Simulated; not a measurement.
ZrO2 at 5 levels of theory: results, times and hardware

The system is a periodic cell of composition ZrO2. A run at the B3LYP level (24 atoms, 1×1×1 shifted k mesh) took 4.6 s, on one NVIDIA H100 GPU and 2 threads of an AMD EPYC 7R13 (Zen 3). Every run below took under a minute.

Cell: 24 atoms, space group P4_2/nmc, edges of 7.358 Å, angles of 121°, 121° and 88.2°, 11.55 Å³ per atom. Single points with forces, run with an electronic-structure code. Settings: no spin polarisation.

Method  Basis                         k mesh         Gap (eV)  Largest force (eV/Å)  Wall time  Hardware
PBE     PAW (an earlier set), 420 eV  1×1×1          4.00      0.331                 5.4 s      1 × NVIDIA H100 + 2 threads, AMD EPYC 7R13 (Zen 3)
r²SCAN  PAW (an earlier set), 500 eV  1×1×1 shifted  5.69      0.001                 5.7 s      1 × NVIDIA H100 + 2 threads, AMD EPYC 7R13 (Zen 3)
B3LYP   PAW (an earlier set), 420 eV  1×1×1 shifted  7.19      0.001                 4.6 s      1 × NVIDIA H100 + 2 threads, AMD EPYC 7R13 (Zen 3)
HSE06   PAW (an earlier set), 420 eV  1×1×1 shifted  6.90      0.049                 11 s       8 threads, Arm Neoverse V2
HSE06   PAW (an earlier set), 420 eV  1×1×1 shifted  6.90      0.049                 15 s       1 × NVIDIA H100 + 2 threads, AMD EPYC 7R13 (Zen 3)
PBE0    PAW (an earlier set), 420 eV  1×1×1 shifted  7.68      0.047                 23 s       1 × NVIDIA H100 + 2 threads, AMD EPYC 7R13 (Zen 3)

No ratio to PBE is drawn for the higher levels, since the runs differ in hardware or settings.

The HSE06 (CPU) run was launched with:
    dft run input.yaml --threads 8 --pin off --max-ram 18841MiB --backend cpu --events-out ev --progress --plain --runs-dir out

Times are wall-clock times, each measured once on a host shared with other jobs, which makes it rough. Other jobs may have used the GPU too. The times of the program are those of a development build of December 2026. Gaps are read on the k mesh, which can miss the band edges. The 1×1×1 mesh is coarse, and a denser one would cost more. The results hold for the settings shown, and need not be converged.
